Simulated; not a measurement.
# C2H5AlO: results and run times by method

C2H5AlO has 9 atoms, and is taken here with a charge of −1 and with spin multiplicity 2. A run at the ωB97X-V/aug-cc-pVTZ level (303 basis functions) finished in 3.4 min, on 2 threads of an Arm Neoverse V1. Every run below took under five minutes.

Neighbour distances include: Al–O 1.70 Å, C–O 1.34 Å, C–C 1.33 Å, Al–H 1.57 to 1.58 Å. Single point, run with an electronic-structure code. Settings: aug-cc-pVTZ (303 functions); unrestricted. ωB97X-V took 3.4 min on 2 threads of an Arm Neoverse V1. Result: energy −396.84854 hartree.

Another geometry was used too. Neighbour distances include: Al–O 1.69 Å, C–O 1.33 Å, C–C 1.30 Å, Al–H 1.53 to 1.67 Å. The geometry need not be a minimum. Single point, computed with an electronic-structure code. Settings: ANO-RCC-VTZP (194 functions); restricted open-shell. r²SCAN50-D3(BJ) took 1.8 min on 2 threads of an Arm Neoverse V1. Result: energy −397.30254 hartree.

The ωB97X-V/aug-cc-pVTZ run was launched with `dft run in.yaml --threads 2 --pin off --events-out ev --progress --plain --max-ram 4352MiB`.

Each time is the wall time of a single run on a host shared with other jobs, which makes it rough. The program was a development build of December 2026, and later builds may differ in speed. Unless noted, its times include a search for a lower state from other starts. Results belong to these settings; their convergence is not shown here.
